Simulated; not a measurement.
# C5H7NO3: results and run times by method

C5H7NO3 (SMILES C=NC1COC(=O)OC1) has 16 atoms, and is taken here as neutral and with spin multiplicity 1. A run at the r²SCAN-D4/def2-SVP level (161 basis functions) took 2.7 s, on 4 threads of an Arm Neoverse V1. Every run below took under ten seconds.

Neighbour distances: C–O 1.19 to 1.42 Å, C–N 1.25 to 1.43 Å, C–C 1.53 Å, C–H 1.08 to 1.11 Å. Single points, run with an electronic-structure code. Hardware for each run: 4 threads of an Arm Neoverse V1.

| Method | Basis | Energy (hartree) | Wall time | Notes |
| --- | --- | --- | --- | --- |
| r²SCAN-D4 | def2-SVP (161 functions) | −474.53524 | 2.7 s | no search from other starts |
| HF | STO-3G (52 functions) | −466.33276 | 0.28 s |  |

No ratio is drawn from the two times, since the runs differ in settings.

The r²SCAN-D4/def2-SVP run was launched with `dft run input.yaml --threads 4 --pin off --max-ram 7830MiB --events-out events.jsonl --progress --plain --runs-dir runs`.

Times are wall-clock times, each measured once on a shared host, where other jobs can slow it. The program was a development build of December 2026, and later builds may differ in speed. Unless noted, its times include a search for a lower state from other starts. Results belong to these settings; their convergence is not shown here.
